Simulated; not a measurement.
# The cost of calculations on C12O12Ru3

C12O12Ru3 has 27 atoms, and is taken here as neutral and with spin multiplicity 3, which need not be its ground state. A run at the PBE0-D4/def2-TZVP level (864 basis functions) finished in 41 s, on one NVIDIA H100 GPU and 2 threads of an AMD EPYC 7R13 (Zen 3). Every run below took under a minute.

Neighbour distances: Ru–Ru 2.88 Å, Ru–C 1.90 to 1.94 Å, C–O 1.16 Å. Single points, computed with an electronic-structure code. Settings: def2-TZVP (864 functions); unrestricted; no search from other starts; density fitting; core potential. Hardware for each run: one NVIDIA H100 GPU and 2 threads of an AMD EPYC 7R13 (Zen 3).

| Method | Energy (hartree) | Wall time | Notes |
| --- | --- | --- | --- |
| PBE-D4 | −1644.38045 | 19 s | started from an earlier run |
| r²SCAN-D4 | −1645.12593 | 32 s | started from an earlier run |
| PBE0-D4 | −1644.09143 | 41 s |  |

No ratio to PBE-D4 is drawn for r²SCAN-D4 or PBE0-D4, because of different settings or a start from an earlier run.

The PBE0-D4 run was launched with `dft run in.yaml --threads 2 --pin off --events-out ev --progress --plain --max-ram 32768MiB --backend cuda --devices 0, --max-vram 18GiB`.

Each time is the wall time of a single run on a host shared with other jobs, which makes it rough. Other jobs may have used the GPU too. The times of the program are those of a development build of December 2026. Results belong to these settings; their convergence is not shown here.
